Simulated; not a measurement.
# In13Al3N16: results and run times by method

The system is a periodic cell of composition In13Al3N16. A run at the HSE06 level (96 atoms, 1×1×1 k mesh) finished in 47 s, on one NVIDIA GB300 GPU and 8 threads of an Arm Neoverse V2. Every run below took under a minute.

Cell: 96 atoms, space group P1, edges of 10.368, 11.949 and 11.156 Å, angles of 90°, 14.40 Å³ per atom. Single point with forces, populations and analysis of states, run with an electronic-structure code. Settings: plane waves to 420 eV with PAW; a 1×1×1 k mesh; no spin polarisation. HSE06 took 47 s on one NVIDIA GB300 GPU and 8 threads of an Arm Neoverse V2. Result: gap 1.38 eV, largest force 0.173 eV/Å.

Starting cell: 96 atoms, space group P1, edges of 10.370, 11.974 and 11.150 Å, angles of 90°, 14.42 Å³ per atom. Relaxation of the atoms and part of the cell, run with an electronic-structure code. Further output: populations. Settings: plane waves to 420 eV with PAW; a 1×1×1 shifted k mesh; no spin polarisation; symmetry off. PBEsol took 12 s on one NVIDIA GB300 GPU and 8 threads of an Arm Neoverse V2. Result: relaxed volume 14.40 Å³/atom, gap 1.50 eV.

The HSE06 run was launched with `dft run in.yaml --threads 8 --pin off --max-ram 76000MiB --runs-dir r --events-out ev --progress --plain --backend cuda --devices 0,`.

Each time is the wall time of a single run on a host shared with other jobs, which makes it rough. Other jobs may have used the GPU too. The times of the program are those of a development build of December 2026. Gaps are read on the k mesh, which can miss the band edges. Results belong to these settings; their convergence is not shown here.
